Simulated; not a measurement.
# C5H6FNO at 2 levels of theory: results, times and hardware

C5H6FNO (SMILES COn1ccc(F)c1) has 14 atoms, and is taken here as neutral and with spin multiplicity 1. A run at the r²SCAN-D4/def2-SVP level (142 basis functions) needed 8.1 s, on 2 threads of an Intel Xeon at 2.5 GHz (Skylake/Cascade Lake). Every run below took under ten seconds.

Neighbour distances include: C–F 1.34 Å, N–O 1.37 Å, C–O 1.42 Å, C–N 1.35 to 1.36 Å. Single points, run with an electronic-structure code. Each run used 2 threads of an Intel Xeon at 2.5 GHz (Skylake/Cascade Lake).
- r²SCAN-D4 (def2-SVP, 142 functions; no search from other starts): 8.1 s; energy −423.32522 hartree, HOMO–LUMO gap 5.44 eV
- HF (STO-3G, 46 functions): 1.6 s; energy −416.06323 hartree

No cost ratio is given, since the runs differ in settings.

The r²SCAN-D4/def2-SVP run was launched with `dft run input.yaml --threads 2 --pin off --max-ram 5220MiB --events-out events.jsonl --progress --plain --runs-dir runs`.

Times are wall-clock times, each measured once on a shared host, where other jobs can slow it. The times of the program are those of a development build of December 2026. Unless noted, its times include a search for a lower state from other starts. The results hold for the settings shown, and need not be converged.
